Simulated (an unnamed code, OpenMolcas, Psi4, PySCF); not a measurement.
# Timings for AlCl3: PBE, CCSD(T) and more

AlCl3 has 4 atoms, and is taken here as neutral and with spin multiplicity 3, which need not be its ground state. A run at the CCSD(T)/def2-TZVPP level (168 basis functions) needed 2.0 min in the unnamed code, on 2 threads of an Arm Neoverse V2, building on an earlier run.

Neighbour distances: Al–Cl 2.12 to 2.30 Å. Single points, computed with the unnamed code. Settings: unrestricted; no search from other starts. Hardware for each run: 2 threads of an Arm Neoverse V2.

| Method | Basis | Energy (hartree) | Correlation energy (hartree) | Wall time | Notes |
| --- | --- | --- | --- | --- | --- |
| BLYP-D4 | def2-TZVP (148 functions) | −1623.16149 | – | 2.9 s | started from an earlier run |
| PBE-D4 | def2-TZVP (148 functions) | −1622.45937 | – | 3.1 s | started from an earlier run |
| r²SCAN-D4 | def2-TZVP (148 functions) | −1623.03872 | – | 9.0 s | started from an earlier run |
| HF | 6-31G (52 functions) | −1620.34317 | – | 0.45 s |  |
| HSE06-D4 | def2-TZVP (148 functions) | −1622.55613 | – | 4.8 s | started from an earlier run |
| PBE0-D4 | def2-TZVP (148 functions) | −1622.58485 | – | 5.5 s | started from an earlier run |
| ωB97M-V | def2-TZVP (148 functions) | −1623.05840 | – | 15 s | started from an earlier run |
| B2PLYP | def2-TZVP (148 functions) | −1622.63627 | – | 6.5 s | 20 frozen orbitals; started from an earlier run |
| MP2 | def2-TZVP (148 functions) | −1621.14312 | −0.60309 | 3.1 s | 20 frozen orbitals; started from an earlier run |
| RPA@PBE | def2-TZVP (148 functions) | −1621.51520 | −1.02962 | 4.4 s | 20 frozen orbitals; started from an earlier run |
| CCSD(T) | def2-TZVPP (168 functions) | −1621.23635 | −0.69588 | 2.0 min | 20 frozen orbitals; started from an earlier run |

No ratio to PBE-D4/def2-TZVP is drawn for the higher levels, because of different settings or a start from an earlier run.

Another geometry was used too. Neighbour distances: Al–Cl 2.07 Å. Single points, run with Psi4 1.11. Settings: 6-311+G** (120 functions); unrestricted.

| Method | Energy (hartree) | Correlation energy (hartree) | Hardware | Notes |
| --- | --- | --- | --- | --- |
| revPBE | −1622.75812 | – | 1 thread, AMD EPYC 7R43 (Zen 3) |  |
| M06-L | −1623.02533 | – | 1 thread, AMD EPYC 7R43 (Zen 3) |  |
| HF | −1620.38572 | – | 1 thread, AMD EPYC 7B13 (Zen 3) | also forces |
| B3LYP | −1623.11892 | – | 1 thread, AMD EPYC 7R43 (Zen 3) |  |
| DSD-PBEP86 | −1621.73016 | – | 1 thread, Intel Xeon Platinum 8259CL (Cascade Lake) | 20 frozen orbitals; density fitting for correlation |
| MP2 | −1620.87412 | −0.48841 | 1 thread, AMD EPYC 7B13 (Zen 3) | 20 frozen orbitals |
| MP3 | −1620.90898 | −0.52327 | 1 thread, Intel Xeon Platinum 8259CL (Cascade Lake) | 20 frozen orbitals |
| CCSD | −1620.90947 | −0.52375 | 1 thread, AMD EPYC 7B13 (Zen 3) | 20 frozen orbitals |

MP2 gives 93 % of the correlation energy of CCSD.

The geometry is the same as just above. Single points, computed with PySCF 2.14.0. Settings: 6-311+G** (120 functions); unrestricted.

| Method | Energy (hartree) | Hardware | Notes |
| --- | --- | --- | --- |
| PBE | −1622.36999 | 1 thread, Arm Neoverse V1 |  |
| r²SCAN | −1622.93954 | 1 thread, Arm Neoverse V1 |  |
| B3LYP | −1623.11892 | 1 thread, Arm Neoverse V1 |  |
| B2PLYP | −1622.48362 | 1 thread, Arm Neoverse V2 | 20 frozen orbitals |

The geometry is the same as just above. Single points, computed with OpenMolcas 26.06. Settings: 6-311+G** (120 functions); unrestricted. Hardware for each run: 1 thread of an Intel Xeon Platinum 8259CL (Cascade Lake).

| Method | Energy (hartree) |
| --- | --- |
| PBE | −1622.36999 |
| r²SCAN | −1622.93964 |
| HF | −1620.38572 |
| B3LYP | −1623.11892 |

The CCSD(T)/def2-TZVPP run was launched with `dft run in.yaml --threads 2 --pin off --events-out ev --progress --plain --max-ram 4352MiB`.

Each time is the wall time of a single run on a shared host, where other jobs can slow it. The unnamed code was a development build of December 2026, and later builds may differ in speed. Results belong to these settings; their convergence is not shown here.
